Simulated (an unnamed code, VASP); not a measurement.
# What r²SCAN cost for MoSi2

The system is a crystal of composition MoSi2. A run at the r²SCAN level (3 atoms, 11×11×9 k mesh) finished in 92 s in the unnamed code, on 1 thread of an Intel Xeon Platinum 8488C (Sapphire Rapids), building on an earlier run.

Starting cell: 6 atoms, space group P6/mmm, edges of 3.804, 3.804 and 8.621 Å, angles of 90°, 90° and 120°, 18.00 Å³ per atom. Relaxation of cell and atoms, run with VASP 6.6.1. Settings: plane waves to 600 eV with PAW (Mo_sv, Si); a 6×6×2 k mesh; no spin polarisation; PBE. Result: relaxed volume 16.15 Å³/atom, no gap.

Another cell: 3 atoms, space group P6/mmm, edges of 3.552, 3.552 and 3.936 Å, angles of 90°, 90° and 120°, 14.33 Å³ per atom. Single point with forces, stress, bands on a path, DOS, Bader charges, populations and fields on a grid, computed with the unnamed code. Settings: plane waves to 500 eV with PAW; an 11×11×9 k mesh; no spin polarisation; started from an earlier run. r²SCAN took 92 s on 1 thread of an Intel Xeon Platinum 8488C (Sapphire Rapids). Result: no gap, pressure 19.8 GPa.

The r²SCAN run was launched with `dft run input.yaml --threads 1 --pin off --max-ram 2560MiB --backend cpu --events-out ev --progress --plain --runs-dir out`.

Each time is the wall time of a single run on a host shared with other jobs, which makes it rough. The unnamed code was a development build of December 2026, and later builds may differ in speed. Results belong to these settings; their convergence is not shown here.
